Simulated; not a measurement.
# The cost of calculations on Al2O5

The system is a crystal of composition Al2O5. A run at the r²SCAN level (7 atoms, 12×12×4 k mesh) took 31 s, on 1 thread of an Intel Xeon 6975P-C (Granite Rapids). Every run below took under a minute.

Cell: 7 atoms, space group P-3m1, edges of 2.908, 2.908 and 12.214 Å, angles of 90°, 90° and 120°, 12.78 Å³ per atom. Single points with forces, stress and populations, run with an electronic-structure code. Settings: spin-polarised. Hardware for each run: 1 thread of an Intel Xeon 6975P-C (Granite Rapids).

| Method | Basis | k mesh | Gap (eV) | Pressure (GPa) | Largest force (eV/Å) | Net moment (μB) | Wall time |
| --- | --- | --- | --- | --- | --- | --- | --- |
| PBE | PAW, 420 eV | 6×6×1 | 0.62 | 0.0 | 0.006 | 2.00 | 2.2 s |
| r²SCAN | PAW, 500 eV | 12×12×4 | 1.64 | −4.5 | 0.856 | 2.00 | 31 s |

No cost ratio is given, since the runs differ in settings.

The r²SCAN run was launched with `dft run input.yaml --threads 1 --pin off --max-ram 2560MiB --backend cpu --events-out ev --progress --plain --runs-dir out`.

Each time is the wall time of a single run on a shared host, where other jobs can slow it. The program was a development build of December 2026, and later builds may differ in speed. With spin, its times can include a search for a lower state. Gaps are read on the k mesh, which can miss the band edges. Some runs may not have reached the lowest state. Results belong to these settings; their convergence is not shown here.
